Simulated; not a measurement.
The cost of calculations on Pb3

Pb3 has 3 atoms, and is taken here with a charge of −1 and with spin multiplicity 4, which need not be its ground state. A run at the CCSD(T)/def2-SVPD level (96 basis functions) finished in 13 s, on 4 threads of an Arm Neoverse V2, building on an earlier run.

Neighbour distances: Pb–Pb 2.98 to 3.26 Å. Single points, run with an electronic-structure code. Settings: unrestricted; no search from other starts; core potential; started from an earlier run. Each one ran with 4 threads of an Arm Neoverse V2.

Method     Basis                       Energy (hartree)  Correlation energy (hartree)  Wall time  Notes
LDA        def2-TZVPD (168 functions)  −577.95677        –                             2.4 s
PBE-D4     def2-TZVPD (168 functions)  −578.82261        –                             3.9 s
r²SCAN-D4  def2-TZVPD (168 functions)  −578.99463        –                             19 s
BHLYP-D4   def2-TZVPD (168 functions)  −578.35902        –                             13 s
PBE0-D4    def2-TZVPD (168 functions)  −578.72351        –                             12 s
ωB97M-V    def2-TZVPD (168 functions)  −578.48454        –                             51 s
B2PLYP     def2-TZVPD (168 functions)  −578.03698        –                             11 s       12 frozen orbitals
MP2        def2-TZVPD (168 functions)  −576.76914        −1.16779                      5.5 s      12 frozen orbitals
RPA@PBE    def2-TZVPD (168 functions)  −577.00826        −1.47297                      9.0 s      12 frozen orbitals
CCSD(T)    def2-SVPD (96 functions)    −575.89696        −0.30776                      13 s       12 frozen orbitals

No ratio to PBE-D4/def2-TZVPD is drawn for the higher levels, because of different settings or a start from an earlier run. The highest filled level lies above zero in at least one run, where the extra charge is then held only by the finite basis. ⟨S²⟩ of the unrestricted determinant reaches 4.48, against 3.75 for a pure spin state.

The CCSD(T)/def2-SVPD run was launched with:
    dft run in.yaml --threads 4 --pin off --events-out ev --progress --plain --max-ram 3916MiB

Times are wall-clock times, each measured once on a shared host, where other jobs can slow it. The times of the program are those of a development build of December 2026. The results hold for the settings shown, and need not be converged.
